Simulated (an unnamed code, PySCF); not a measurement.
How long does PBE0 take for C6H7OP?

C6H7OP (SMILES C=Cc1pcoc1C) has 15 atoms, and is taken here as neutral and with spin multiplicity 1. An NMR calculation at the PBE0/pcSseg-1 level (178 basis functions) needed 16 s in PySCF, on 1 thread of an AMD EPYC 9R45 (Zen 5).

Neighbour distances: C–P 1.70 to 1.79 Å, C–O 1.34 Å, C–C 1.33 to 1.49 Å, C–H 1.07 to 1.09 Å. Single points, run with the unnamed code. Each run used 4 threads of an Arm Neoverse V1.

Method     Basis                     Energy (hartree)  Notes
r²SCAN-D4  def2-SVP (151 functions)  −648.85217        no search from other starts
HF         STO-3G (51 functions)     −639.20530

Another geometry was used too. Neighbour distances: C–P 1.70 to 1.79 Å, C–O 1.34 Å, C–C 1.33 to 1.49 Å, C–H 1.08 to 1.09 Å. NMR calculation with field gradients and fields on a grid, computed with PySCF 2.14.0 (with in-house routines). Settings: pcSseg-1 (178 functions); density fitting. PBE0 took 16 s on 1 thread of an AMD EPYC 9R45 (Zen 5). Result: mean C shielding 59.3 ppm, mean H shielding 26.66 ppm, HOMO–LUMO gap 5.48 eV.

The r²SCAN-D4/def2-SVP run was launched with:
    dft run input.yaml --threads 4 --pin off --max-ram 7830MiB --events-out events.jsonl --progress --plain --runs-dir runs

Each time is the wall time of a single run on a host shared with other jobs, which makes it rough. Results belong to these settings; their convergence is not shown here.
